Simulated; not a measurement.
# Timings for CH3FSeZn: SVWN5, CCSD(T) and more

CH3FSeZn (SMILES [F][Zn][CH2][SeH]) has 7 atoms, and is taken here as neutral and with spin multiplicity 1. A run at the CCSD(T)/def2-SVP level (106 basis functions) finished in 62 s, on 1 thread of an Intel Xeon Platinum 8488C (Sapphire Rapids).

Neighbour distances include: C–Se 1.95 Å, Zn–F 1.75 Å, Zn–C 1.92 Å, Se–H 1.47 Å. Single points, run with an electronic-structure code. Each run used 1 thread of an Intel Xeon Platinum 8488C (Sapphire Rapids).
- SVWN5 (def2-SVP, 106 functions): 4.5 s; energy −4312.75160 hartree, HOMO–LUMO gap 3.71 eV
- HF (def2-SVP, 106 functions): 5.1 s; energy −4316.06155 hartree, HOMO–LUMO gap 10.97 eV
- B3LYP (6-31G*, 107 functions): 11 s; energy −4320.19107 hartree, HOMO–LUMO gap 5.34 eV
- MP2 (def2-SVP, 106 functions; 16 frozen orbitals): 5.1 s; energy −4317.00063 hartree, correlation energy −0.93908 hartree
- CCSD(T) (def2-SVP, 106 functions; 16 frozen orbitals): 62 s; energy −4317.01675 hartree, correlation energy −0.95520 hartree

No ratio to SVWN5/def2-SVP is drawn for B3LYP/6-31G*, MP2/def2-SVP or CCSD(T)/def2-SVP, since the runs differ in settings. MP2/def2-SVP gives 98 % of the correlation energy of CCSD(T)/def2-SVP.

The CCSD(T)/def2-SVP run was launched with `dft run run.yaml --threads 1 --pin off --max-ram 2610MiB --events-out events.jsonl --progress --plain --runs-dir runs`.

Each time is the wall time of a single run on a shared host, where other jobs can slow it. The program was a development build of December 2026, and later builds may differ in speed. Unless noted, its times include a search for a lower state from other starts. Results belong to these settings; their convergence is not shown here.
